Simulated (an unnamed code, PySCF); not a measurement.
# C2H7Sb: results and run times by method

C2H7Sb has 10 atoms, and is taken here as neutral and with spin multiplicity 1. A run at the CCSD(T)/def2-TZVPP level (210 basis functions) took 2.6 min in the unnamed code, on 2 threads of an Arm Neoverse V1, building on an earlier run.

Neighbour distances: C–Sb 2.19 Å, C–C 1.52 Å, Sb–H 1.72 Å, C–H 1.10 Å. Single points, computed with the unnamed code. Settings: no search from other starts; core potential; started from an earlier run.

| Method | Basis | Energy (hartree) | Correlation energy (hartree) | HOMO–LUMO gap (eV) | Dipole (D) | Wall time | Hardware | Notes |
| --- | --- | --- | --- | --- | --- | --- | --- | --- |
| BLYP-D4 | def2-TZVP (154 functions) | −320.59533 | – | 4.89 | – | 2.2 s | 2 threads, Arm Neoverse V1 |  |
| PBE-D4 | def2-TZVP (154 functions) | −320.56622 | – | 4.93 | 0.93 | 2.6 s | 2 threads, Arm Neoverse V1 | also forces |
| B97M-V | def2-TZVP (154 functions) | −320.68601 | – | 5.22 | – | 11 s | 2 threads, Arm Neoverse V1 |  |
| r²SCAN-D4 | def2-TZVP (154 functions) | −320.72684 | – | 5.44 | – | 4.5 s | 2 threads, Arm Neoverse V1 |  |
| HF | def2-TZVP (154 functions) | −319.07555 | – | 11.55 | – | 2.0 s | 2 threads, Arm Neoverse V1 |  |
| B3LYP-D4 | def2-TZVP (154 functions) | −320.78876 | – | 6.28 | – | 2.7 s | 2 threads, Arm Neoverse V1 |  |
| BHLYP-D4 | def2-TZVP (154 functions) | −320.57105 | – | 8.30 | – | 2.6 s | 2 threads, Arm Neoverse V1 |  |
| PBE0-D4 | def2-TZVP (154 functions) | −320.59434 | – | 6.68 | – | 2.8 s | 2 threads, Arm Neoverse V1 |  |
| B2PLYP | def2-TZVP (154 functions) | −320.38638 | – | – | – | 4.9 s | 2 threads, Arm Neoverse V1 | 6 frozen orbitals |
| MP2 | def2-TZVP (154 functions) | −319.77435 | −0.69880 | – | – | 2.2 s | 2 threads, Arm Neoverse V1 | 6 frozen orbitals |
| RPA@PBE | def2-TZVP (154 functions) | −320.13847 | −1.10032 | – | – | 4.9 s | 2 threads, Arm Neoverse V1 | 6 frozen orbitals |
| CCSD(T) | def2-TZVP (154 functions) | −319.82975 | −0.75420 | – | – | 40 s | 2 threads, Arm Neoverse V2 | 6 frozen orbitals |
| CCSD(T) | def2-TZVPP (210 functions) | −319.85221 | −0.77460 | – | – | 2.6 min | 2 threads, Arm Neoverse V1 | 6 frozen orbitals |

No ratio to PBE-D4/def2-TZVP is drawn for the higher levels, since the runs differ in hardware or settings. MP2/def2-TZVP gives 93 % of the correlation energy of CCSD(T)/def2-TZVP.

Another geometry was used too. Neighbour distances: C–Sb 2.17 Å, C–C 1.52 Å, Sb–H 1.71 Å, C–H 1.09 to 1.10 Å. Single points with forces, run with PySCF 2.14.0. Settings: core potential. Each run used 1 thread of an Intel Xeon at 2.5 GHz (Skylake/Cascade Lake).

| Method | Basis | Energy (hartree) | Correlation energy (hartree) | HOMO–LUMO gap (eV) | Dipole (D) | Notes |
| --- | --- | --- | --- | --- | --- | --- |
| BLYP | def2-TZVP (154 functions) | −320.57974 | – | 4.91 | 0.91 |  |
| r²SCAN | def2-SVP (89 functions) | −320.62641 | – | 5.62 | 0.92 |  |
| HF | def2-SVP (89 functions) | −318.98076 | – | 12.16 | 0.86 |  |
| PBE0 | def2-SVP (89 functions) | −320.49360 | – | 6.94 | 0.87 |  |
| MP2 | def2-SVP (89 functions) | −319.40178 | −0.42102 | – | – | 6 frozen orbitals |

The CCSD(T)/def2-TZVPP run was launched with `dft run in.yaml --threads 2 --pin off --events-out ev --progress --plain --max-ram 4352MiB`.

Each time is the wall time of a single run on a shared host, where other jobs can slow it. The times of the unnamed code are those of a development build of December 2026. Results belong to these settings; their convergence is not shown here.
